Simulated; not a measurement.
# The cost of calculations on C7HO

C7HO (SMILES C#CC#CC#C[C]=O) has 9 atoms, and is taken here as neutral and with spin multiplicity 2. A geometry optimisation at the B3LYP-D4/def2-TZVPP level (262 basis functions) finished in 99 s, on 4 threads of an Arm Neoverse N1. Every run below took under five minutes.

Neighbour distances at the start: C–O 1.18 Å, C–C 1.24 to 1.34 Å, C–H 1.08 Å. Geometry optimisations, computed with an electronic-structure code. Settings: unrestricted.

| Method | Basis | Energy (hartree) | Dipole (D) | Wall time | Hardware |
| --- | --- | --- | --- | --- | --- |
| PBE-D4 | def2-SVP (117 functions) | −341.71025 | 2.58 | 12 s | 4 threads, Arm Neoverse N1 |
| r²SCAN-D4 | def2-TZVPP (262 functions) | −342.29131 | 2.94 | 1.8 min | 4 threads, Arm Neoverse N1 |
| HF | 6-31G* (122 functions) | −340.31227 | 3.27 | 40 s | 4 threads, Arm Neoverse N1 |
| B3LYP-D4 | def2-TZVPP (262 functions) | −342.49055 | 2.80 | 99 s | 4 threads, Arm Neoverse N1 |
| PBE0-D4 | def2-TZVPP (262 functions) | −342.06499 | 2.73 | 31 s | 4 threads, Intel Xeon 6975P-C (Granite Rapids) |

No ratio to PBE-D4/def2-SVP is drawn for r²SCAN-D4/def2-TZVPP, B3LYP-D4/def2-TZVPP or PBE0-D4/def2-TZVPP, since the runs differ in hardware or settings. ⟨S²⟩ of the unrestricted determinant reaches 2.32, against 0.75 for a pure spin state.

The B3LYP-D4/def2-TZVPP run was launched with `dft run input.yaml --threads 4 --pin off --max-ram 10240MiB --backend cpu --events-out ev --progress --plain --runs-dir out`.

Each time is the wall time of a single run on a shared host, where other jobs can slow it. The program was a development build of December 2026, and later builds may differ in speed. Unless noted, its times include a search for a lower state from other starts. The results hold for the settings shown, and need not be converged.
